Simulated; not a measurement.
EuPdAuSi2 at 3 levels of theory: results, times and hardware

The system is a crystal of composition EuPdAuSi2. A relaxation of cell and atoms at the r²SCAN level (5 atoms, 10×10×10 k mesh) needed 1.7 min, on 8 threads of an Intel Xeon 6975P-C (Granite Rapids). Every run below took under five minutes.

Starting cell: 5 atoms, space group I-4m2, edges of 5.920 Å, angles of 136.7°, 136.7° and 62.9°, 19.26 Å³ per atom. Relaxations of cell and atoms, run with an electronic-structure code. Further output: populations. Settings: a 10×10×10 k mesh; spin-polarised.

Method  Basis        Relaxed volume (Å³/atom)  Gap (eV)  Net moment (μB)  Wall time  Hardware                                        Notes
PBE     PAW, 420 eV  18.69                     none      6.79             1.7 min    8 threads, Arm Neoverse V1
PBEsol  PAW, 420 eV  17.88                     none      6.75             2.0 min    8 threads, Arm Neoverse V1
r²SCAN  PAW, 500 eV  18.44                     none      6.84             1.7 min    8 threads, Intel Xeon 6975P-C (Granite Rapids)  also fields on a grid

No ratio to PBE is drawn for r²SCAN, since the runs differ in hardware and settings.

The r²SCAN run was launched with:
    dft run input.yaml --threads 8 --pin off --max-ram 14336MiB --backend cpu --events-out ev --progress --plain --runs-dir out

Times are wall-clock times, each measured once on a shared host, where other jobs can slow it. The times of the program are those of a development build of December 2026. Some runs may not have reached the lowest state. Results belong to these settings; their convergence is not shown here.
